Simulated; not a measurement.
# The cost of calculations on C5H11NO

C5H11NO (SMILES CCC(=O)CCN) has 18 atoms, and is taken here as neutral and with spin multiplicity 1. A run at the CCSD(T)/def2-SVP level (153 basis functions) took 50 s, on 4 threads of an Arm Neoverse V1.

Neighbour distances include: C–O 1.21 Å, C–N 1.45 Å, C–C 1.51 to 1.52 Å, N–H 1.02 Å. Single points, run with an electronic-structure code. Hardware for each run: 4 threads of an Arm Neoverse V1.

| Method | Basis | Energy (hartree) | Correlation energy (hartree) | Wall time | Notes |
| --- | --- | --- | --- | --- | --- |
| MP2 | def2-TZVPP (371 functions) | −326.48246 | −1.29689 | 11 s | 7 frozen orbitals |
| CCSD(T) | def2-SVP (153 functions) | −325.97573 | −1.15878 | 50 s | 7 frozen orbitals |

No cost ratio is given, since the runs differ in settings.

Another geometry was used too. Neighbour distances include: C–O 1.20 Å, C–N 1.45 Å, C–C 1.52 to 1.53 Å, N–H 1.01 to 1.02 Å. Single point, computed with an electronic-structure code. Settings: def2-SVP (153 functions); no search from other starts. r²SCAN-D4 took 1.8 s on 4 threads of an Arm Neoverse V1. Result: energy −326.69487 hartree.

The CCSD(T)/def2-SVP run was launched with `dft run input.yaml --threads 4 --pin off --max-ram 8700MiB --events-out events.jsonl --progress --plain --runs-dir runs`.

Each time is the wall time of a single run on a shared host, where other jobs can slow it. The times of the program are those of a development build of December 2026. Unless noted, its times include a search for a lower state from other starts. The results hold for the settings shown, and need not be converged.
